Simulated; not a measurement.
# Timings for C3H6Al: r²SCAN, CCSD(T) and more

C3H6Al (SMILES [CH2]C=[CH][AlH2]) has 10 atoms, and is taken here as neutral and with spin multiplicity 2. A run at the CCSD(T)/def2-SVP level (90 basis functions) took 12 s, on 2 threads of an Arm Neoverse V1. Every run below took under a minute.

Neighbour distances: Al–C 1.94 Å, C–C 1.38 to 1.41 Å, Al–H 1.59 Å, C–H 1.09 to 1.10 Å. Single points, computed with an electronic-structure code. Settings: unrestricted. Each one ran with 2 threads of an Arm Neoverse V1.

| Method | Basis | Energy (hartree) | Correlation energy (hartree) | Wall time | Notes |
| --- | --- | --- | --- | --- | --- |
| MP2 | def2-TZVPP (219 functions) | −359.54100 | −0.52959 | 8.4 s | 8 frozen orbitals |
| CCSD(T) | def2-SVP (90 functions) | −359.30552 | −0.50589 | 12 s | 8 frozen orbitals |

No ratio is drawn from the two times, since the runs differ in settings. ⟨S²⟩ of the unrestricted determinant reaches 0.96, against 0.75 for a pure spin state.

Another geometry was used too. Neighbour distances: Al–C 1.97 Å, C–C 1.36 to 1.41 Å, Al–H 1.55 Å, C–H 1.07 to 1.09 Å. Single point, computed with an electronic-structure code. Settings: def2-SVP (90 functions); unrestricted; no search from other starts. r²SCAN-D4 took 2.7 s on 2 threads of an Arm Neoverse V1. Result: energy −360.00452 hartree.

The CCSD(T)/def2-SVP run was launched with `dft run input.yaml --threads 2 --pin off --max-ram 4350MiB --events-out events.jsonl --progress --plain --runs-dir runs`.

Each time is the wall time of a single run on a host shared with other jobs, which makes it rough. The times of the program are those of a development build of December 2026. Unless noted, its times include a search for a lower state from other starts. The results hold for the settings shown, and need not be converged.
